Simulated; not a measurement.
# BSiHO at 11 levels of theory: results, times and hardware

BSiHO has 4 atoms, and is taken here as neutral and with spin multiplicity 3, which need not be its ground state. A run at the CCSDT(Q)/cc-pVDZ level (51 basis functions) finished in 2.0 min, on 1 thread of an Arm Neoverse V2. Every run below took under five minutes.

Neighbour distances: B–Si 1.90 Å, B–O 1.31 Å, O–H 0.97 Å. Single points, run with an electronic-structure code. Settings: unrestricted.

| Method | Basis | Energy (hartree) | Correlation energy (hartree) | Dipole (D) | Wall time | Hardware | Notes |
| --- | --- | --- | --- | --- | --- | --- | --- |
| PBE | cc-pVDZ (51 functions) | −389.84132 | – | – | 0.99 s | 1 thread, Arm Neoverse V2 |  |
| r²SCAN | cc-pVDZ (51 functions) | −390.02787 | – | 3.58 | 3.2 s | 1 thread, Arm Neoverse V2 | also forces |
| HF | cc-pVDZ (51 functions) | −389.02702 | – | – | 0.39 s | 1 thread, Arm Neoverse V2 |  |
| B3LYP | cc-pVDZ (51 functions) | −390.12723 | – | – | 1.4 s | 1 thread, Arm Neoverse V2 |  |
| CAM-B3LYP | cc-pVDZ (51 functions) | −390.06335 | – | – | 1.8 s | 1 thread, Arm Neoverse V2 |  |
| HSE06 | cc-pVDZ (51 functions) | −389.86022 | – | – | 1.6 s | 1 thread, Arm Neoverse V2 |  |
| B2PLYP | cc-pVDZ (51 functions) | −389.88778 | – | – | 1.8 s | 1 thread, Arm Neoverse V2 | 7 frozen orbitals |
| MP2 | cc-pVDZ (51 functions) | −389.33932 | −0.31230 | – | 0.33 s | 1 thread, Arm Neoverse V2 | 7 frozen orbitals |
| RPA@PBE | cc-pVDZ (51 functions) | −389.52744 | −0.52646 | – | 1.5 s | 1 thread, Arm Neoverse V2 | 7 frozen orbitals |
| CCSD(T) | cc-pVDZ (51 functions) | −389.37874 | −0.35172 | – | 7.5 s | 1 thread, Arm Neoverse V2 | 7 frozen orbitals; also forces |
| CCSD(T) | def2-TZVPP (118 functions) | −389.50302 | −0.43371 | – | 8.0 s | 1 × NVIDIA H100 + 2 threads, AMD EPYC 7R13 (Zen 3) | 7 frozen orbitals |
| CCSDT(Q) | cc-pVDZ (51 functions) | −389.38109 | −0.35407 | – | 2.0 min | 1 thread, Arm Neoverse V2 | 7 frozen orbitals |

No ratio to PBE/cc-pVDZ is drawn for the higher levels, because of different hardware or settings or searches for a lower state. CCSDT(Q)/cc-pVDZ lies 2.35 millihartree below CCSD(T)/cc-pVDZ.

The CCSDT(Q)/cc-pVDZ run was launched with `dft run in.yaml --threads 1 --pin off --events-out ev --progress --plain --max-ram 2393MiB`.

Times are wall-clock times, each measured once on a host shared with other jobs, which makes it rough. Other jobs may have used the GPU too. The program was a development build of December 2026, and later builds may differ in speed. Unless noted, its times include a search for a lower state from other starts. Results belong to these settings; their convergence is not shown here.
